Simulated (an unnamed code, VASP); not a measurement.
# Timings for W2SeS3: PBE and r²SCAN

The system is a crystal of composition W2SeS3. A relaxation of cell and atoms at the r²SCAN+rVV10 level (6 atoms, 6×6×4 k mesh) took 35 min in VASP, with 1 MPI rank on an Intel Xeon.

Starting cell: 6 atoms, space group P-6m2, edges of 4.294, 4.294 and 5.682 Å, angles of 90°, 90° and 120°, 15.12 Å³ per atom. Relaxation of cell and atoms, computed with VASP 6.6.1. Settings: plane waves to 550 eV with PAW (S, Se, W_sv); a 6×6×4 k mesh; no spin polarisation. r²SCAN+rVV10 took 35 min with 1 MPI rank on an Intel Xeon. Result: relaxed volume 15.54 Å³/atom, no gap.

The time of r²SCAN+rVV10 includes a first relaxation with PBE, which took 4.4 min.

Starting cell: 12 atoms, space group P-6m2, edges of 3.219, 3.219 and 29.047 Å, angles of 90°, 90° and 120°, 21.72 Å³ per atom. Relaxation of cell and atoms, run with the unnamed code. Settings: plane waves to 420 eV with PAW; a 12×12×1 k mesh; no spin polarisation; PBE. Result: relaxed volume 22.34 Å³/atom, gap 0.90 eV.

Each step of the r²SCAN+rVV10 run was launched with `mpirun -np 1 vasp_std > vasp.out`.

Each time is the wall time of a single run on a host shared with other jobs, which makes it rough. Gaps are read on the k mesh, which can miss the band edges. The results hold for the settings shown, and need not be converged.
